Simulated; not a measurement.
The cost of calculations on Li3Cl3

Li3Cl3 has 6 atoms, and is taken here with a charge of +1 and with spin multiplicity 2. A run at the CCSD(T)/def2-TZVP level (153 basis functions) took 70 s, on 4 threads of an Arm Neoverse V1, building on an earlier run.

Neighbour distances: Li–Cl 2.09 to 2.40 Å. Single points, run with an electronic-structure code. Settings: def2-TZVP (153 functions); unrestricted; no search from other starts; started from an earlier run. Each run used 4 threads of an Arm Neoverse V1.

Method     Energy (hartree)  Correlation energy (hartree)  Wall time  Notes
PBE-D4     −1402.59166       –                             2.4 s      also forces
r²SCAN-D4  −1403.12256       –                             5.5 s
HSE06-D4   −1402.68651       –                             3.0 s
LC-ωPBE    −1402.79636       –                             3.0 s
PBE0-D4    −1402.71224       –                             3.8 s
CCSD(T)    −1401.69136       −0.75984                      70 s       15 frozen orbitals

No ratio to PBE-D4 is drawn for the higher levels, since the runs differ in settings.

The CCSD(T) run was launched with:
    dft run in.yaml --threads 4 --pin off --events-out ev --progress --plain --max-ram 3916MiB

Each time is the wall time of a single run on a shared host, where other jobs can slow it. The program was a development build of December 2026, and later builds may differ in speed. Results belong to these settings; their convergence is not shown here.
